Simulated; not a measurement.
How long does HSE06 take for KGa31N32?

The system is a supercell of composition KGa31N32. A relaxation of the atoms at the HSE06 level (64 atoms, 1×1×1 shifted k mesh) finished in 89 s, on one NVIDIA GB200 GPU and 8 threads of an Arm Neoverse V2. Every run below took under five minutes.

Starting cell: 64 atoms, edges of 8.996 Å, angles of 90°, 11.38 Å³ per atom. Relaxation of the atoms, computed with an electronic-structure code. Further output: populations and analysis of states. Settings: plane waves to 420 eV with PAW; a 1×1×1 shifted k mesh; spin-polarised; symmetry off. HSE06 took 89 s on one NVIDIA GB200 GPU and 8 threads of an Arm Neoverse V2. Result: gap 1.46 eV, net moment 2.00 μB.

At one k point in this cell, the results of HSE06 may be off.

Starting cell: 64 atoms, edges of 8.996 Å, angles of 90°, 11.38 Å³ per atom. Its atoms' positions may differ from those above. Relaxation of the atoms, computed with an electronic-structure code. Further output: populations. Settings: plane waves to 420 eV with PAW; a 1×1×1 shifted k mesh; spin-polarised; symmetry off. PBEsol took 7.7 s on one NVIDIA GB200 GPU and 8 threads of an Arm Neoverse V2. Result: gap 0.19 eV, net moment 2.00 μB.

The HSE06 run was launched with:
    dft run in.yaml --threads 8 --pin off --max-ram 118750MiB --runs-dir r --events-out ev --progress --plain --backend cuda --devices 0, --max-vram 170GiB

Each time is the wall time of a single run on a host shared with other jobs, which makes it rough. Other jobs may have used the GPU too. The times of the program are those of a development build of December 2026. With spin, its times can include a search for a lower state. Gaps lie between the cell's highest filled and lowest empty level on the k mesh. The 1×1×1 mesh is coarse, and a denser one would cost more. Results belong to these settings; their convergence is not shown here.
